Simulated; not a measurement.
Pd3Ag: results and run times by method

Pd3Ag has 4 atoms, and is taken here as neutral and with spin multiplicity 2. A run at the MP2/def2-TZVP level (160 basis functions) needed 15 s, on 4 threads of an Arm Neoverse V1, building on an earlier run.

Neighbour distances: Pd–Ag 2.68 to 2.72 Å, Pd–Pd 2.55 Å. Single points, run with an electronic-structure code. Settings: def2-TZVP (160 functions); unrestricted; no search from other starts; core potential; started from an earlier run. Each one ran with 4 threads of an Arm Neoverse V1.

Method        Energy (hartree)  Correlation energy (hartree)  Dipole (D)  Wall time  Notes
PBE-D4        −530.85096        –                             0.35        38 s       also forces
r²SCAN-D4     −530.93590        –                             –           98 s
CAM-B3LYP-D4  −530.57530        –                             –           28 s
LC-ωPBE       −530.76680        –                             –           23 s
PBE0-D4       −530.70812        –                             –           22 s
MP2           −529.17660        −1.93584                      –           15 s       no frozen orbitals

No ratio to PBE-D4 is drawn for the higher levels, since the runs differ in settings.

The MP2 run was launched with:
    dft run in.yaml --threads 4 --pin off --events-out ev --progress --plain --max-ram 3916MiB

Each time is the wall time of a single run on a shared host, where other jobs can slow it. The program was a development build of December 2026, and later builds may differ in speed. Results belong to these settings; their convergence is not shown here.
